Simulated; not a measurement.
# Timings for SiH2SeS: HF and r²SCAN

SiH2SeS has 5 atoms, and is taken here as neutral and with spin multiplicity 1. A run at the r²SCAN-D4/def2-SVP level (78 basis functions) needed 1.9 s, on 2 threads of an Intel Xeon at 2.5 GHz (Skylake/Cascade Lake). Every run below took under ten seconds.

Neighbour distances: Si–Se 2.13 Å, S–H 1.33 Å. No bond of normal length joins H2S and SiSe, which come within 3.20 Å. Single points, computed with an electronic-structure code. Each run used 2 threads of an Intel Xeon at 2.5 GHz (Skylake/Cascade Lake).
- r²SCAN-D4 (def2-SVP, 78 functions; no search from other starts): 1.9 s; energy −3089.87963 hartree
- HF (STO-3G, 38 functions): 0.62 s; energy −3053.45488 hartree

No ratio is drawn from the two times, since the runs differ in settings.

The r²SCAN-D4/def2-SVP run was launched with `dft run input.yaml --threads 2 --pin off --max-ram 4350MiB --events-out events.jsonl --progress --plain --runs-dir runs`.

Each time is the wall time of a single run on a shared host, where other jobs can slow it. The times of the program are those of a development build of December 2026. Unless noted, its times include a search for a lower state from other starts. Results belong to these settings; their convergence is not shown here.
